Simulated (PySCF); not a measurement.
How long does ωB97X take for C5H12B?

C5H12B (SMILES C[BH-]1CCCC1) has 18 atoms, and is taken here with a charge of −1 and with spin multiplicity 1. A run at the ωB97X-D3(BJ)/ma-def2-SVP level (168 basis functions) finished in 8.4 s in PySCF, on 1 thread of an Intel Xeon Platinum 8488C (Sapphire Rapids). Every run below took under a minute.

Neighbour distances: C–C 1.53 Å, B–C 1.64 to 1.67 Å, C–H 1.11 Å, B–H 1.26 Å. Single points, computed with PySCF 2.14.0 (with in-house routines). Settings: density fitting. Each run used 1 thread of an Intel Xeon Platinum 8488C (Sapphire Rapids).

Method         Basis                        Energy (hartree)  HOMO–LUMO gap (eV)  Wall time  Notes
BP86           def2-SVPD (216 functions)    −222.48110        4.70                21 s
r²SCAN-D3(BJ)  def2-SVPD (216 functions)    −222.34310        5.39                50 s
ωB97X-D3(BJ)   ma-def2-SVP (168 functions)  −222.70461        9.94                8.4 s      continuum solvent, dichloromethane

No ratio to BP86/def2-SVPD is drawn for r²SCAN-D3(BJ)/def2-SVPD or ωB97X-D3(BJ)/ma-def2-SVP, since the runs differ in settings.

Each time is the wall time of a single run on a host shared with other jobs, which makes it rough. Results belong to these settings; their convergence is not shown here.
